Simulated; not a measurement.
# The cost of calculations on C8H10AuF3O2

C8H10AuF3O2 has 24 atoms, and is taken here with a charge of +1 and with spin multiplicity 2. A run at the PBE0-D4/def2-SVP level (264 basis functions) took 41 s, on 6 threads of an Intel Xeon at 2.5 GHz.

Neighbour distances include: Au–O 2.19 Å, Au–C 2.09 to 2.11 Å, C–F 1.34 to 1.36 Å, C–O 1.27 to 1.28 Å. Single points, run with an electronic-structure code. Settings: def2-SVP (264 functions); unrestricted; no search from other starts; core potential. Each one ran with 6 threads of an Intel Xeon at 2.5 GHz.
- PBE-D4 (started from an earlier run): 19 s; energy −894.97128 hartree
- PBE0-D4: 41 s; energy −894.93146 hartree
- r²SCANh-D4 (started from an earlier run): 35 s; energy −895.34747 hartree

No ratio to PBE-D4 is drawn for PBE0-D4 or r²SCANh-D4, because of different settings or a start from an earlier run.

The PBE0-D4 run was launched with `dft run in.yaml --threads 6 --pin off --events-out ev --progress --plain --max-ram 7833MiB`.

Each time is the wall time of a single run on a host shared with other jobs, which makes it rough. The times of the program are those of a development build of December 2026. Results belong to these settings; their convergence is not shown here.
